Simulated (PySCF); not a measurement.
What B3LYP and PBE0 cost for C7H10OSSi

C7H10OSSi (SMILES COC1=CC2C(S[SiH3])=CC12) has 20 atoms, and is taken here as neutral and with spin multiplicity 1. An NMR calculation at the PBE0/pcSseg-1 level (234 basis functions) finished in 75 s in PySCF, on 1 thread of an Arm Neoverse V1. Every run below took under five minutes.

Neighbour distances include: Si–S 2.15 Å, C–S 1.74 Å, C–O 1.34 to 1.41 Å, C–C 1.34 to 1.56 Å. NMR calculation with field gradients and fields on a grid, run with PySCF 2.14.0 (with in-house routines). Settings: pcSseg-1 (234 functions); density fitting. PBE0 took 75 s on 1 thread of an Arm Neoverse V1. Result: mean C shielding 82.0 ppm, mean H shielding 27.22 ppm, HOMO–LUMO gap 5.79 eV.

Neighbour distances include: Si–S 2.15 Å, C–S 1.74 Å, C–O 1.34 to 1.41 Å, C–C 1.34 to 1.56 Å. Single point, run with PySCF 2.14.0 (with in-house routines). Settings: def2-SVP (198 functions); density fitting. B3LYP took 15 s on 1 thread of an AMD EPYC 7B13 (Zen 3). Result: energy −1035.11423 hartree, HOMO–LUMO gap 5.46 eV, dipole 1.34 D.

Times are wall-clock times, each measured once on a shared host, where other jobs can slow it. The results hold for the settings shown, and need not be converged.
